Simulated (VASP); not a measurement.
# The cost of calculations on Sb2Te4O

The system is a crystal of composition Sb2Te4O. A run at the r²SCAN level (7 atoms, 8×8×4 k mesh) took 8.9 min in VASP, with 4 MPI ranks on an Intel Xeon 6975P-C (Granite Rapids). Every run below took under ten minutes.

Cell: 7 atoms, space group C2/m, edges of 4.964, 4.964 and 13.385 Å, angles of 106°, 106° and 49.8°, 34.27 Å³ per atom. Single points with forces and stress, run with VASP 6.6.1. Settings: plane waves to 520 eV with PAW (O, Sb, Te); an 8×8×4 k mesh; no spin polarisation. Each run used 4 MPI ranks on an Intel Xeon 6975P-C (Granite Rapids).

| Method | Gap (eV) | Pressure (GPa) | Largest force (eV/Å) | Wall time |
| --- | --- | --- | --- | --- |
| PBEsol | none | −2.0 | 0.189 | 1.9 min |
| r²SCAN | none | −1.1 | 0.404 | 8.9 min |

No ratio is drawn from the two times, since the runs differ in settings.

The r²SCAN run was launched with `mpirun -np 4 vasp_std > vasp.out`.

Each time is the wall time of a single run on a shared host, where other jobs can slow it. Results belong to these settings; their convergence is not shown here.
